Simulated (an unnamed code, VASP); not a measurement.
# How long does G₀W₀@PBE take for NaI?

The system is a crystal of composition NaI. A run at the G₀W₀@PBE level (2 atoms, 4×4×4 k mesh) finished in 20 s in the unnamed code, on one NVIDIA H100 GPU and 2 threads of an AMD EPYC 7R13 (Zen 3).

Cell: 2 atoms, space group F-43m, edges of 5.011 Å, angles of 60°, 44.48 Å³ per atom. Single points, computed with the unnamed code. Settings: no spin polarisation.

| Method | Basis | k mesh | Gap (eV) | Pressure (GPa) | Correlation energy (eV/atom) | Wall time | Hardware | Notes |
| --- | --- | --- | --- | --- | --- | --- | --- | --- |
| PBE | PAW, 420 eV | 6×6×6 | 3.83 | 0.4 | – | 0.95 s | 4 threads, Arm Neoverse V2 | also forces, stress and bands on a path |
| r²SCAN | PAW, 500 eV | 4×4×4 | 4.42 | 0.0 | – | 2.5 s | 4 threads, Arm Neoverse N1 | also forces and stress |
| HF | PAW, 420 eV | 4×4×4 | 10.50 | 1.2 | – | 21 s | 2 threads, Intel Xeon 6975P-C (Granite Rapids) | also forces, stress, bands on a path and fields on a grid |
| HSE06 | PAW, 420 eV | 4×4×4 | 4.81 | 0.2 | – | 16 s | 4 threads, Arm Neoverse N1 | also forces and stress |
| PBE0 | PAW, 420 eV | 4×4×4 | 5.51 | 0.2 | – | 20 s | 2 threads, Intel Xeon 6975P-C (Granite Rapids) | also forces, stress and bands on a path |
| RPA@PBE | norm-conserving potentials, 1197 eV | 4×4×4 | – | – | −9.027 | 4.8 min | 1 × NVIDIA H100 + 2 threads, AMD EPYC 7R13 (Zen 3) | response to 211 eV, extrapolated |
| G₀W₀@HSE06 | PAW, 420 eV | 4×4×4 | 6.64 | – | – | 23 s | 1 × NVIDIA H100 + 2 threads, AMD EPYC 7R13 (Zen 3) | 487 empty bands; screening to 180 eV; contour deformation |
| G₀W₀@PBE | PAW, 420 eV | 4×4×4 | 6.17 | – | – | 20 s | 1 × NVIDIA H100 + 2 threads, AMD EPYC 7R13 (Zen 3) | 946 empty bands; screening to 260 eV; contour deformation |
| G₀W₀@PBE0 | PAW, 420 eV | 4×4×4 | 6.86 | – | – | 20 s | 1 × NVIDIA H100 + 2 threads, AMD EPYC 7R13 (Zen 3) | 487 empty bands; screening to 180 eV; contour deformation |

No ratio to PBE is drawn for the higher levels, since the runs differ in hardware and settings. The 6.64 eV of G₀W₀@HSE06 is a quasiparticle gap; its starting point has 4.81 eV.

The cell is the same as above. Single points, run with VASP 6.6.1. Settings: a 4×4×4 k mesh; no spin polarisation.

| Method | Basis | Gap (eV) | Pressure (GPa) | Notes |
| --- | --- | --- | --- | --- |
| PBE | PAW (I, Na_pv), 520 eV | 3.82 | 0.4 |  |
| r²SCAN | PAW (I, Na_pv), 520 eV | 4.42 | −0.1 |  |
| HF | PAW (I, Na_pv), 520 eV | 10.56 | 1.0 | also fields on a grid |
| HSE06 | PAW (I, Na_pv), 520 eV | 4.80 | 0.2 |  |
| G₀W₀@PBE | PAW (I_GW, Na_sv_GW), 500 eV | 6.26 | – | 954 bands; screening to 200 eV; PRECFOCK = Fast |

The gap is 0.98 eV wider with HSE06 than with PBE. The 6.26 eV of G₀W₀@PBE is a quasiparticle gap; its starting point has 3.82 eV.

The starting cell is the same as above. Relaxation of cell and atoms, run with the unnamed code. Settings: plane waves to 420 eV with PAW; a 4×4×4 k mesh; no spin polarisation. HSE06 took 31 s on 2 threads of an Intel Xeon 6975P-C (Granite Rapids). Result: relaxed volume 45.21 Å³/atom, gap 4.78 eV.

Starting cell: 2 atoms, space group F-43m, edges of 5.064 Å, angles of 60°, 45.92 Å³ per atom. Relaxations of cell and atoms, computed with VASP 6.6.1. Settings: plane waves to 600 eV with PAW (I, Na_pv); a 6×6×6 k mesh; no spin polarisation.

| Method | Relaxed volume (Å³/atom) | Gap (eV) |
| --- | --- | --- |
| PBEsol | 44.07 | 3.74 |
| r²SCAN | 44.14 | 4.44 |

The cell relaxes to 44.14 Å³ per atom with r²SCAN, against 44.07 with PBEsol.

Each step of the r²SCAN (VASP, relaxation) run was launched with `mpirun -np 1 vasp_std > vasp.out`.

Each time is the wall time of a single run on a shared host, where other jobs can slow it. Other jobs may have used the GPU too. The times of the unnamed code are those of a development build of December 2026. Gaps are read on the k mesh, which can miss the band edges. Results belong to these settings; their convergence is not shown here.
